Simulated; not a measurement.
# Timings for LiAl2: PBE, RPA@PBE and more

LiAl2 has 3 atoms, and is taken here as neutral and with spin multiplicity 2. A run at the RPA@PBE/def2-TZVP level (88 basis functions) took 1.0 s, on 4 threads of an Arm Neoverse V2, building on an earlier run. Every run below took under ten seconds.

Neighbour distances: Al–Al 2.47 Å, Li–Al 2.78 Å. Single points, computed with an electronic-structure code. Settings: unrestricted. Each run used 4 threads of an Arm Neoverse V2.

| Method | Basis | Energy (hartree) | Correlation energy (hartree) | Dipole (D) | Wall time | Notes |
| --- | --- | --- | --- | --- | --- | --- |
| PBE-D4 | def2-TZVP (88 functions) | −492.04004 | – | – | 0.95 s | no search from other starts; started from an earlier run |
| revPBE-D4 | def2-TZVP (88 functions) | −492.23218 | – | – | 0.80 s | no search from other starts; started from an earlier run |
| B97M-V | def2-TZVP (88 functions) | −492.22772 | – | – | 3.1 s | no search from other starts; started from an earlier run |
| r²SCAN-D4 | def2-TZVP (88 functions) | −492.26447 | – | – | 3.3 s | no search from other starts; started from an earlier run |
| HF | 6-31G (35 functions) | −491.17728 | – | – | 0.20 s | no search from other starts |
| HSE06-D4 | def2-TZVP (88 functions) | −492.06861 | – | – | 1.2 s | no search from other starts; started from an earlier run |
| PBE0-D4 | def2-TZVP (88 functions) | −492.08080 | – | 4.59 | 3.1 s | started from an earlier run; also forces |
| r²SCAN0-D4 | def2-TZVP (88 functions) | −492.25369 | – | – | 3.4 s | no search from other starts; started from an earlier run |
| MP2 | def2-TZVP (88 functions) | −491.36890 | −0.12765 | – | 0.41 s | 10 frozen orbitals; no search from other starts; started from an earlier run |
| RPA@PBE | def2-TZVP (88 functions) | −491.53934 | −0.33877 | – | 1.0 s | 10 frozen orbitals; no search from other starts; started from an earlier run |

No ratio to PBE-D4/def2-TZVP is drawn for the higher levels, because of different settings or a start from an earlier run. ⟨S²⟩ of the unrestricted determinant reaches 1.96, against 0.75 for a pure spin state.

The RPA@PBE/def2-TZVP run was launched with `dft run in.yaml --threads 4 --pin off --events-out ev --progress --plain --max-ram 3916MiB`.

Each time is the wall time of a single run on a host shared with other jobs, which makes it rough. The program was a development build of December 2026, and later builds may differ in speed. Unless noted, its times include a search for a lower state from other starts. The results hold for the settings shown, and need not be converged.
